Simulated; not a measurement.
How long does RPA@PBE take for PbBr2?

PbBr2 has 3 atoms, and is taken here as neutral and with spin multiplicity 3, which need not be its ground state. A run at the RPA@PBE/def2-TZVP level (146 basis functions) needed 3.3 s, on 4 threads of an AMD EPYC 7B13 (Zen 3), building on an earlier run.

Neighbour distances: Pb–Br 2.69 Å. Single points, computed with an electronic-structure code. Settings: def2-TZVP (146 functions); unrestricted; no search from other starts; core potential; started from an earlier run. Each one ran with 4 threads of an AMD EPYC 7B13 (Zen 3).

Method     Energy (hartree)  Correlation energy (hartree)  Wall time  Notes
PBE-D4     −5340.47409       –                             1.8 s
revPBE-D4  −5340.85641       –                             1.8 s
r²SCAN-D4  −5341.27158       –                             4.0 s
B3LYP-D4   −5341.33947       –                             3.4 s
PBE0-D4    −5340.61438       –                             3.6 s
ωB97M-V    −5340.83952       –                             9.5 s
MP2        −5337.61184       −0.90853                      3.4 s      22 frozen orbitals
RPA@PBE    −5337.92884       −1.28390                      3.3 s      22 frozen orbitals

No ratio to PBE-D4 is drawn for the higher levels, because of a start from an earlier run.

The RPA@PBE run was launched with:
    dft run in.yaml --threads 4 --pin off --events-out ev --progress --plain --max-ram 3916MiB

Each time is the wall time of a single run on a host shared with other jobs, which makes it rough. The times of the program are those of a development build of December 2026. Results belong to these settings; their convergence is not shown here.
